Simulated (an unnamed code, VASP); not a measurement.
The cost of calculations on Ga3AlAsP3

The system is a periodic cell of composition Ga3AlAsP3. A run at the HSE06 level (64 atoms, 1×1×1 shifted k mesh) finished in 51 s in the unnamed code, on one NVIDIA H100 GPU and 4 threads of an AMD EPYC 7R13 (Zen 3).

Cell: 64 atoms, space group P1, edges of 11.000 Å, angles of 90°, 20.80 Å³ per atom. Single point with forces, populations, fields on a grid and analysis of states, run with the unnamed code. Settings: plane waves to 420 eV with PAW; a 1×1×1 shifted k mesh; no spin polarisation; symmetry off. HSE06 took 51 s on one NVIDIA H100 GPU and 4 threads of an AMD EPYC 7R13 (Zen 3). Result: gap 2.71 eV, largest force 0.092 eV/Å.

The cell is the same as above. Single point with forces, stress and fields on a grid, run with VASP 6.6.1. Settings: plane waves to 500 eV with PAW (Al, As, Ga_d, P); a 1×1×1 shifted k mesh; no spin polarisation; symmetry off; PBEsol. Result: gap 1.86 eV, pressure 0.0 GPa, largest force 0.039 eV/Å.

The HSE06 run was launched with:
    dft run in.yaml --threads 4 --pin off --max-ram 61750MiB --runs-dir r --events-out ev --progress --plain --backend cuda --devices 0, --max-vram 37GiB

Each time is the wall time of a single run on a host shared with other jobs, which makes it rough. Other jobs may have used the GPU too. The times of the unnamed code are those of a development build of December 2026. Gaps are read on the k mesh, which can miss the band edges. The results hold for the settings shown, and need not be converged.
